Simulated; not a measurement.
CFS2 at 2 levels of theory: results, times and hardware

CFS2 (SMILES F[c-]1ss1) has 4 atoms, and is taken here with a charge of −1 and with spin multiplicity 1. A run at the r²SCAN-D4/def2-SVPD level (97 basis functions) finished in 2.1 s, on 1 thread of an AMD EPYC 7R43 (Zen 3). Every run below took under ten seconds.

Neighbour distances: S–S 2.05 Å, C–S 1.85 Å, C–F 1.41 Å. Single points, run with an electronic-structure code. Hardware for each run: 1 thread of an AMD EPYC 7R43 (Zen 3).

Method     Basis                     Energy (hartree)  Wall time  Notes
r²SCAN-D4  def2-SVPD (97 functions)  −933.84565        2.1 s      no search from other starts
HF         STO-3G (28 functions)     −921.56347        0.16 s

No cost ratio is given, since the runs differ in settings.

The r²SCAN-D4/def2-SVPD run was launched with:
    dft run input.yaml --threads 1 --pin off --max-ram 2610MiB --events-out events.jsonl --progress --plain --runs-dir runs

Times are wall-clock times, each measured once on a shared host, where other jobs can slow it. The program was a development build of December 2026, and later builds may differ in speed. Unless noted, its times include a search for a lower state from other starts. Results belong to these settings; their convergence is not shown here.
